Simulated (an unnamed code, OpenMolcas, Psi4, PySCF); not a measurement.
# What PBE cost for CH3BO

CH3BO (SMILES [BH3-]C#[O+]) has 6 atoms, and is taken here as neutral and with spin multiplicity 3, which need not be its ground state. A run at the CCSD(T)/def2-TZVP level (111 basis functions) finished in the unnamed code, on 1 thread of an Arm Neoverse V1.

Neighbour distances: C–O 1.13 Å, B–C 1.51 Å, B–H 1.21 Å. Single points, computed with Psi4 1.11. Settings: def2-TZVP (111 functions); unrestricted.

| Method | Energy (hartree) | Correlation energy (hartree) | Dipole (D) | Wall time | Hardware | Notes |
| --- | --- | --- | --- | --- | --- | --- |
| PBE | −139.62468 | – | 1.47 | 42 s | 1 thread, Intel Xeon 6975P-C (Granite Rapids) | also forces |
| r²SCAN | −139.71775 | – | 1.71 | 3.7 min | 1 thread, AMD EPYC 7R43 (Zen 3) |  |
| HF | −138.95762 | – | 3.09 | 17 s | 1 thread, Intel Xeon Platinum 8488C (Sapphire Rapids) | also forces |
| B3LYP | −139.79144 | – | 1.99 | 87 s | 1 thread, AMD EPYC 7R43 (Zen 3) |  |
| HSE06 | −139.62692 | – | 2.07 | 1.9 min | 1 thread, AMD EPYC 7R43 (Zen 3) | also forces |
| ωB97M-V | −139.71415 | – | 2.21 | 7.6 min | 1 thread, AMD EPYC 7R43 (Zen 3) |  |
| B2PLYP | −139.65980 | – | – | 1.8 min | 1 thread, AMD EPYC 7R43 (Zen 3) | 3 frozen orbitals; density fitting for correlation |
| MP2 | −139.42202 | −0.46440 | – | 17 s | 1 thread, Intel Xeon Platinum 8488C (Sapphire Rapids) | 3 frozen orbitals |
| MP3 | −139.44000 | −0.48238 | – | 40 s | 1 thread, Intel Xeon Platinum 8488C (Sapphire Rapids) | 3 frozen orbitals |
| CCSD | −139.45008 | −0.49246 | – | 3.4 min | 1 thread, Intel Xeon 6975P-C (Granite Rapids) | 3 frozen orbitals |

On like hardware and at like settings, MP3 took about 2.4 times as long as MP2. No ratio to MP2 is drawn for CCSD, since the runs differ in hardware. MP2 gives 94 % of the correlation energy of CCSD.

The geometry is the same as above. Single points, run with PySCF 2.14.0. Settings: def2-TZVP (111 functions); unrestricted. Hardware for each run: 1 thread of an Arm Neoverse V1.

| Method | Energy (hartree) | Dipole (D) | Notes |
| --- | --- | --- | --- |
| PBE | −139.62471 | 1.47 |  |
| r²SCAN | −139.71775 | 1.71 |  |
| PBE0 | −139.61317 | 2.07 |  |
| B2PLYP | −139.65980 | – | 3 frozen orbitals |

The geometry is the same as above. Single points, run with OpenMolcas 26.06. Settings: def2-TZVP (111 functions); unrestricted. Each run used 1 thread of an Arm Neoverse V1.

| Method | Energy (hartree) | Dipole (D) |
| --- | --- | --- |
| PBE | −139.62468 | 1.47 |
| r²SCAN | −139.71775 | 1.71 |
| HF | −138.97439 | 3.38 |
| PBE0 | −139.62439 | 1.99 |

The geometry is the same as above. Single points, run with the unnamed code. Settings: def2-TZVP (111 functions); unrestricted. Hardware for each run: 1 thread of an Arm Neoverse V1.

| Method | Energy (hartree) | Correlation energy (hartree) | Notes |
| --- | --- | --- | --- |
| PBE | −139.62471 | – |  |
| r²SCAN | −139.71775 | – |  |
| HF | −138.97439 | – |  |
| B3LYP | −139.80215 | – |  |
| B2PLYP | −139.67153 | – | 3 frozen orbitals |
| MP2 | −139.43626 | −0.46187 | 3 frozen orbitals |
| CCSD(T) | −139.48370 | −0.50931 | 3 frozen orbitals |

No ratio to PBE is drawn for the higher levels, because of different settings or searches for a lower state. MP2 gives 91 % of the correlation energy of CCSD(T).

The CCSD(T) run was launched with `dft run molecule.yaml --threads 1 --pin off --max-ram 3480MiB --events-out events.jsonl --progress --plain --runs-dir runs`.

Each time is the wall time of a single run on a host shared with other jobs, which makes it rough. The results hold for the settings shown, and need not be converged.
